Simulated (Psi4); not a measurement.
# Timings for C3H2N: PBE, B3LYP and more

C3H2N (SMILES C#C[C]=N) has 6 atoms, and is taken here as neutral and with spin multiplicity 2. A run at the B3LYP/6-31G* level (60 basis functions) finished in 23 s in Psi4, on 1 thread of an Intel Xeon Platinum 8375C (Ice Lake).

Neighbour distances: C–N 1.22 Å, C–C 1.23 to 1.32 Å, N–H 1.01 Å, C–H 1.05 Å. Single points, computed with Psi4 1.11. Settings: unrestricted.
- PBE (aug-cc-pVDZ, 110 functions): 26 s on 1 thread of an Intel Xeon 6975P-C (Granite Rapids); energy −169.93736 hartree, dipole 0.73 D
- TPSS (aug-cc-pVDZ, 110 functions): 64 s on 1 thread of an Intel Xeon 6975P-C (Granite Rapids); energy −170.17818 hartree, dipole 0.75 D
- B1LYP (cc-pVTZ, 148 functions): 29 s on 1 thread of an Intel Xeon 6975P-C (Granite Rapids); energy −170.10585 hartree, dipole 0.81 D
- B3LYP (6-31G*, 60 functions; also forces): 23 s on 1 thread of an Intel Xeon Platinum 8375C (Ice Lake); energy −170.11396 hartree, dipole 0.89 D
- MP2 (aug-pcseg-0, 58 functions; no frozen orbitals; sfX2C; density fitting; density fitting for correlation; also forces): 18 s on 1 thread of an Intel Xeon 6975P-C (Granite Rapids); energy −169.01839 hartree, correlation energy −0.33428 hartree

No ratio to PBE/aug-cc-pVDZ is drawn for the higher levels, since the runs differ in hardware or settings. ⟨S²⟩ of the unrestricted determinant reaches 1.33, against 0.75 for a pure spin state.

The B3LYP/6-31G* run was launched with `psi4 c3h2n.in c3h2n.out -n 1`.

Each time is the wall time of a single run on a host shared with other jobs, which makes it rough. The results hold for the settings shown, and need not be converged.
